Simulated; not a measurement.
# The cost of calculations on CH5SeSi

CH5SeSi (SMILES C[SiH]=[SeH+]) has 8 atoms, and is taken here with a charge of +1 and with spin multiplicity 1. A run at the CCSD(T)/def2-TZVP level (146 basis functions) took 23 s, on 2 threads of an Arm Neoverse V1.

Neighbour distances include: Si–Se 2.18 Å, Si–C 1.83 Å, Se–H 1.48 Å, Si–H 1.48 Å. Single points, computed with an electronic-structure code. Each one ran with 2 threads of an Arm Neoverse V1.

| Method | Basis | Energy (hartree) | Correlation energy (hartree) | HOMO–LUMO gap (eV) | Wall time | Notes |
| --- | --- | --- | --- | --- | --- | --- |
| PBE0 | def2-TZVPD (182 functions) | −2731.46833 | – | 5.58 | 5.4 s | also forces |
| CCSD(T) | def2-TZVP (146 functions) | −2729.93726 | −0.59361 | – | 23 s | 15 frozen orbitals |

No ratio is drawn from the two times, since the runs differ in settings.

Another geometry was used too. Neighbour distances include: Si–Se 2.21 Å, Si–C 1.88 Å, Se–H 1.45 Å, Si–H 1.45 Å. Single point, computed with an electronic-structure code. Settings: def2-SVP (89 functions); no search from other starts. r²SCAN-D4 took 1.6 s on 2 threads of an Arm Neoverse V1. Result: energy −2731.42337 hartree.

The CCSD(T)/def2-TZVP run was launched with `dft run input.yaml --threads 2 --pin off --max-ram 4350MiB --events-out events.jsonl --progress --plain --runs-dir runs`.

Each time is the wall time of a single run on a shared host, where other jobs can slow it. The program was a development build of December 2026, and later builds may differ in speed. Unless noted, its times include a search for a lower state from other starts. Results belong to these settings; their convergence is not shown here.
